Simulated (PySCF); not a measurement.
# C4H4BeO at 3 levels of theory: results, times and hardware

C4H4BeO has 10 atoms, and is taken here with a charge of +2 and with spin multiplicity 1. A run at the PBE0-D3(BJ)/def2-TZVP level (198 basis functions) finished in 6.8 s in PySCF, on 1 thread of an AMD EPYC 7B13 (Zen 3). Every run below took under a minute.

Neighbour distances include: C–O 1.24 Å, C–C 1.38 to 1.51 Å, Be–O 1.58 Å, Be–C 1.75 Å. Single points, run with PySCF 2.14.0 (with in-house routines). Settings: def2-TZVP (198 functions); density fitting. Each one ran with 1 thread of an AMD EPYC 7B13 (Zen 3).

| Method | Energy (hartree) | HOMO–LUMO gap (eV) | Wall time |
| --- | --- | --- | --- |
| BLYP-D3(BJ) | −244.02601 | 1.62 | 19 s |
| BHandHLYP | −243.94871 | 6.27 | 6.6 s |
| PBE0-D3(BJ) | −243.78308 | 3.97 | 6.8 s |

At the same numerical settings on the same kind of machine, PBE0-D3(BJ) took about 0.36 times as long as BLYP-D3(BJ). A ratio under one can come from fewer iterations or a quieter host.

Times are wall-clock times, each measured once on a host shared with other jobs, which makes it rough. Results belong to these settings; their convergence is not shown here.
